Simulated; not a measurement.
# C4H6N2SSe at 3 levels of theory: results, times and hardware

C4H6N2SSe (SMILES CSc1n[se]nc1C) has 14 atoms, and is taken here as neutral and with spin multiplicity 1. A run at the CCSD(T)/def2-SVP level (164 basis functions) needed 76 s, on 4 threads of an Arm Neoverse V2. Every run below took under five minutes.

Neighbour distances include: N–Se 1.80 to 1.81 Å, C–S 1.75 to 1.80 Å, C–N 1.30 Å, C–C 1.47 to 1.49 Å. Single points, run with an electronic-structure code. Each one ran with 4 threads of an Arm Neoverse V2.

| Method | Basis | Energy (hartree) | Correlation energy (hartree) | Wall time | Notes |
| --- | --- | --- | --- | --- | --- |
| MP2 | def2-TZVPP (360 functions) | −3062.82842 | −1.51337 | 16 s | 20 frozen orbitals |
| CCSD(T) | def2-SVP (164 functions) | −3061.90226 | −1.33409 | 76 s | 20 frozen orbitals |

No ratio is drawn from the two times, since the runs differ in settings.

Another geometry was used too. Neighbour distances include: N–Se 1.77 to 1.78 Å, C–S 1.74 to 1.81 Å, C–N 1.30 to 1.31 Å, C–C 1.44 to 1.48 Å. Single point, run with an electronic-structure code. Settings: def2-SVP (164 functions); no search from other starts. r²SCAN-D4 took 3.3 s on 4 threads of an Arm Neoverse V2. Result: energy −3064.47594 hartree.

The CCSD(T)/def2-SVP run was launched with `dft run input.yaml --threads 4 --pin off --max-ram 7830MiB --events-out events.jsonl --progress --plain --runs-dir runs`.

Times are wall-clock times, each measured once on a shared host, where other jobs can slow it. The program was a development build of December 2026, and later builds may differ in speed. Unless noted, its times include a search for a lower state from other starts. The results hold for the settings shown, and need not be converged.
